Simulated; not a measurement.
# CH5BLiS at 2 levels of theory: results, times and hardware

CH5BLiS (SMILES [Li][SH+]BC) has 9 atoms, and is taken here with a charge of +1 and with spin multiplicity 3, which need not be its ground state. A run at the PBE0/def2-TZVPD level (182 basis functions) took 40 s, on 1 thread of an Intel Xeon Platinum 8259CL (Cascade Lake). Every run below took under a minute.

Neighbour distances include: B–S 1.83 Å, Li–S 2.36 Å, B–C 1.54 Å, S–H 1.35 Å. Single point, run with an electronic-structure code. Settings: def2-TZVPD (182 functions); unrestricted. PBE0 took 40 s on 1 thread of an Intel Xeon Platinum 8259CL (Cascade Lake). Result: energy −471.08725 hartree.

Another geometry was used too. Neighbour distances include: B–S 1.79 Å, Li–S 2.30 Å, B–C 1.55 Å, S–H 1.33 Å. Single point, computed with an electronic-structure code. Settings: def2-SVP (80 functions); unrestricted; no search from other starts. r²SCAN-D4 took 4.2 s on 1 thread of an Intel Xeon Platinum 8259CL (Cascade Lake). Result: energy −471.04236 hartree.

The PBE0/def2-TZVPD run was launched with `dft run input.yaml --threads 1 --pin off --max-ram 2610MiB --events-out events.jsonl --progress --plain --runs-dir runs`.

Each time is the wall time of a single run on a shared host, where other jobs can slow it. The times of the program are those of a development build of December 2026. Unless noted, its times include a search for a lower state from other starts. Results belong to these settings; their convergence is not shown here.
